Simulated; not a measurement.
# How long does PBE0 take for GeNH4Cl3?

GeNH4Cl3 has 9 atoms, and is taken here as neutral and with spin multiplicity 1. A geometry optimisation at the PBE0/def2-SVP level (120 basis functions) took 40 s, on 4 threads of an Arm Neoverse N1.

Neighbour distances at the start: Ge–Cl 2.14 Å, Ge–H 1.51 Å, N–H 1.02 Å. No bond of normal length joins GeHCl3 and NH3, which come within 1.93 Å. Geometry optimisation, run with an electronic-structure code. Settings: def2-SVP (120 functions); unrestricted. PBE0 took 40 s on 4 threads of an Arm Neoverse N1. Result: energy −3513.36833 hartree, dipole 1.71 D.

Neighbour distances at the start: Ge–Cl 2.16 to 2.17 Å, Ge–H 1.55 Å, N–H 1.03 to 1.04 Å. No bond of normal length joins GeHCl3 and NH3, which come within 1.87 Å. Geometry optimisation, computed with an electronic-structure code. Settings: def2-SVP (120 functions). PBE-D4 took 11 s on 4 threads of an Arm Neoverse V1. Result: energy −3513.20044 hartree, dipole 1.58 D.

The PBE0 run was launched with `dft run input.yaml --threads 4 --pin off --max-ram 5120MiB --backend cpu --events-out ev --progress --plain --runs-dir out`.

Each time is the wall time of a single run on a shared host, where other jobs can slow it. The program was a development build of December 2026, and later builds may differ in speed. Unless noted, its times include a search for a lower state from other starts. Results belong to these settings; their convergence is not shown here.
